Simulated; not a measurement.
# What r²SCAN and CCSD(T) cost for CHAlB

CHAlB (SMILES B=[C+][Al]) has 4 atoms, and is taken here with a charge of +1 and with spin multiplicity 3, which need not be its ground state. A run at the CCSD(T)/def2-TZVPP level (118 basis functions) finished in 11 s, on 1 thread of an Arm Neoverse V2. Every run below took under a minute.

Neighbour distances: Al–C 1.85 Å, B–C 1.40 Å, B–H 1.18 Å. Single points, computed with an electronic-structure code. Settings: unrestricted. Each run used 1 thread of an Arm Neoverse V2.
- PBE0 (def2-TZVPD, 126 functions; also forces): 4.8 s; energy −305.37382 hartree
- CCSD(T) (def2-TZVPP, 118 functions; 7 frozen orbitals): 11 s; energy −304.97677 hartree, correlation energy −0.26606 hartree

No cost ratio is given, since the runs differ in settings.

Another geometry was used too. Neighbour distances: Al–C 1.91 Å, B–C 1.39 Å, B–H 1.15 Å. Single point, run with an electronic-structure code. Settings: def2-SVP (51 functions); unrestricted; no search from other starts. r²SCAN-D4 took 5.4 s on 1 thread of an Arm Neoverse V2. Result: energy −305.35233 hartree.

The CCSD(T)/def2-TZVPP run was launched with `dft run input.yaml --threads 1 --pin off --max-ram 2610MiB --events-out events.jsonl --progress --plain --runs-dir runs`.

Times are wall-clock times, each measured once on a shared host, where other jobs can slow it. The program was a development build of December 2026, and later builds may differ in speed. Unless noted, its times include a search for a lower state from other starts. The results hold for the settings shown, and need not be converged.
